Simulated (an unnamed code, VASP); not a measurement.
# PBEsol and HSE06 for Be5Zn3Se8

The system is a periodic cell of composition Be5Zn3Se8. A run at the HSE06 level (64 atoms, 1×1×1 shifted k mesh) took 27 s in the unnamed code, on one NVIDIA GB200 GPU and 8 threads of an Arm Neoverse V2.

Cell: 64 atoms, space group P1, edges of 10.644 Å, angles of 90°, 18.84 Å³ per atom. Single point with forces, populations and analysis of states, computed with the unnamed code. Settings: plane waves to 420 eV with PAW; a 1×1×1 shifted k mesh; no spin polarisation; symmetry off. HSE06 took 27 s on one NVIDIA GB200 GPU and 8 threads of an Arm Neoverse V2. Result: gap 4.04 eV, largest force 0.143 eV/Å.

The cell is the same as above. Single point with forces and stress, run with VASP 6.6.1. Settings: plane waves to 520 eV with PAW (Be, Se, Zn); a 1×1×1 shifted k mesh; no spin polarisation; symmetry off. PBEsol result: gap 2.99 eV, pressure 0.3 GPa, largest force 0.083 eV/Å.

A busy host probably lengthened the run of PBEsol.

The HSE06 run was launched with `dft run in.yaml --threads 8 --pin off --max-ram 118750MiB --runs-dir r --events-out ev --progress --plain --backend cuda --devices 0, --max-vram 170GiB`.

Each time is the wall time of a single run on a host shared with other jobs, which makes it rough. Other jobs may have used the GPU too. The times of the unnamed code are those of a development build of December 2026. Gaps are read on the k mesh, which can miss the band edges. The results hold for the settings shown, and need not be converged.
